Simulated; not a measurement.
# Timings for C2H8FNSi3: r²SCAN, CCSD(T) and more

C2H8FNSi3 (SMILES C#C[SiH](F)N([SiH3])[SiH3]) has 15 atoms, and is taken here as neutral and with spin multiplicity 1. A run at the CCSD(T)/def2-SVP level (150 basis functions) needed 22 s, on 4 threads of an Arm Neoverse V2.

Neighbour distances include: Si–F 1.63 Å, Si–N 1.73 to 1.77 Å, Si–C 1.83 Å, C–C 1.22 Å. Single points, computed with an electronic-structure code. Each one ran with 4 threads of an Arm Neoverse V2.

| Method | Basis | Energy (hartree) | Correlation energy (hartree) | Wall time | Notes |
| --- | --- | --- | --- | --- | --- |
| MP2 | def2-TZVPP (362 functions) | −1102.43630 | −1.12497 | 8.7 s | 19 frozen orbitals |
| CCSD(T) | def2-SVP (150 functions) | −1101.69884 | −0.98938 | 22 s | 19 frozen orbitals |

No cost ratio is given, since the runs differ in settings.

Another geometry was used too. Neighbour distances include: Si–F 1.61 Å, Si–N 1.73 to 1.75 Å, Si–C 1.85 Å, C–C 1.20 Å. Single point, run with an electronic-structure code. Settings: def2-SVP (150 functions); no search from other starts. r²SCAN-D4 took 1.6 s on 4 threads of an Arm Neoverse V2. Result: energy −1103.49954 hartree.

The CCSD(T)/def2-SVP run was launched with `dft run input.yaml --threads 4 --pin off --max-ram 7830MiB --events-out events.jsonl --progress --plain --runs-dir runs`.

Each time is the wall time of a single run on a shared host, where other jobs can slow it. The times of the program are those of a development build of December 2026. Unless noted, its times include a search for a lower state from other starts. The results hold for the settings shown, and need not be converged.
